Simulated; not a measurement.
# What HF and r²SCAN cost for CH8BNSi3

CH8BNSi3 (SMILES B[SiH]([SiH3])[SiH2]C#N) has 14 atoms, and is taken here as neutral and with spin multiplicity 1. A run at the r²SCAN-D4/def2-SVP level (136 basis functions) finished in 1.6 s, on 2 threads of an Intel Xeon 6975P-C (Granite Rapids). Every run below took under ten seconds.

Neighbour distances include: Si–Si 2.34 to 2.35 Å, Si–C 1.87 Å, B–Si 1.94 Å, C–N 1.15 Å. Single points, computed with an electronic-structure code. Each run used 2 threads of an Intel Xeon 6975P-C (Granite Rapids).

| Method | Basis | Energy (hartree) | HOMO–LUMO gap (eV) | Wall time | Notes |
| --- | --- | --- | --- | --- | --- |
| r²SCAN-D4 | def2-SVP (136 functions) | −990.41883 | 4.07 | 1.6 s | no search from other starts |
| HF | STO-3G (50 functions) | −976.99704 | – | 0.22 s |  |

No ratio is drawn from the two times, since the runs differ in settings.

The r²SCAN-D4/def2-SVP run was launched with `dft run input.yaml --threads 2 --pin off --max-ram 5220MiB --events-out events.jsonl --progress --plain --runs-dir runs`.

Each time is the wall time of a single run on a shared host, where other jobs can slow it. The program was a development build of December 2026, and later builds may differ in speed. Unless noted, its times include a search for a lower state from other starts. The results hold for the settings shown, and need not be converged.
